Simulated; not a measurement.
# Timings for C2H4NO: PBE, CCSD(T) and more

C2H4NO has 8 atoms, and is taken here as neutral and with spin multiplicity 2. A run at the CCSD(T)/def2-TZVPP level (180 basis functions) finished in 2.1 min, on 4 threads of an Arm Neoverse V1. Every run below took under ten minutes.

Neighbour distances: C–N 1.15 Å, C–C 1.45 Å, O–H 0.98 Å, C–H 1.09 Å. No bond of normal length joins C2H3N and HO, which come within 1.98 Å. Single points, run with an electronic-structure code. Settings: unrestricted. Hardware for each run: 4 threads of an Arm Neoverse V1.

| Method | Basis | Energy (hartree) | Correlation energy (hartree) | Wall time | Notes |
| --- | --- | --- | --- | --- | --- |
| LDA | def2-TZVPP (180 functions) | −206.83438 | – | 31 s |  |
| PBE-D4 | def2-TZVPP (180 functions) | −208.33219 | – | 19 s |  |
| B97M-V | def2-TZVPP (180 functions) | −208.54968 | – | 3.5 min |  |
| r²SCAN-D4 | def2-TZVPP (180 functions) | −208.46518 | – | 29 s |  |
| HF | STO-3G (24 functions) | −204.63847 | – | 0.25 s |  |
| B3LYP-D4 | def2-TZVPP (180 functions) | −208.59527 | – | 19 s |  |
| PBE0-D4 | def2-TZVPP (180 functions) | −208.34195 | – | 13 s |  |
| ωB97M-V | def2-TZVPP (180 functions) | −208.50425 | – | 2.1 min |  |
| PBE-QIDH | def2-TZVPP (180 functions) | −208.30850 | – | 24 s | 4 frozen orbitals |
| MP2 | def2-QZVPP (348 functions) | −208.18419 | −0.76548 | 6.0 min | 4 frozen orbitals |
| RPA@PBE | def2-TZVPP (180 functions) | −208.52882 | −1.15617 | 82 s | 4 frozen orbitals |
| CCSD(T) | def2-TZVPP (180 functions) | −208.18125 | −0.77176 | 2.1 min | 4 frozen orbitals |

No ratio to PBE-D4/def2-TZVPP is drawn for the higher levels, because of different settings or searches for a lower state.

The CCSD(T)/def2-TZVPP run was launched with `dft run in.yaml --threads 4 --pin off --events-out ev --progress --plain --max-ram 9574MiB`.

Each time is the wall time of a single run on a shared host, where other jobs can slow it. The times of the program are those of a development build of December 2026. Unless noted, its times include a search for a lower state from other starts. Results belong to these settings; their convergence is not shown here.
